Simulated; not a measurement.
# How long does r²SCAN take for Li3Zn?

The system is a crystal of composition Li3Zn. A relaxation of cell and atoms at the r²SCAN level (8 atoms, 8×8×8 k mesh) took 48 s, on 1 thread of a virtual AMD Turin (Zen 5).

Starting cell: 8 atoms, space group Pm-3n, edges of 5.069 Å, angles of 90°, 16.28 Å³ per atom. Relaxations of cell and atoms, run with an electronic-structure code. Further output: fields on a grid. Settings: an 8×8×8 k mesh; no spin polarisation.
- PBE (plane waves to 420 eV with PAW): 26 s on 1 thread of an Arm Neoverse V2; relaxed volume 16.77 Å³/atom, no gap
- r²SCAN (plane waves to 500 eV with PAW): 48 s on 1 thread of a virtual AMD Turin (Zen 5); relaxed volume 16.65 Å³/atom, no gap

No cost ratio is given, since the runs differ in hardware and settings.

The r²SCAN run was launched with `dft run input.yaml --threads 1 --pin off --max-ram 3072MiB --backend cpu --events-out ev --progress --plain --runs-dir out`.

Each time is the wall time of a single run on a shared host, where other jobs can slow it. The times of the program are those of a development build of December 2026. The results hold for the settings shown, and need not be converged.
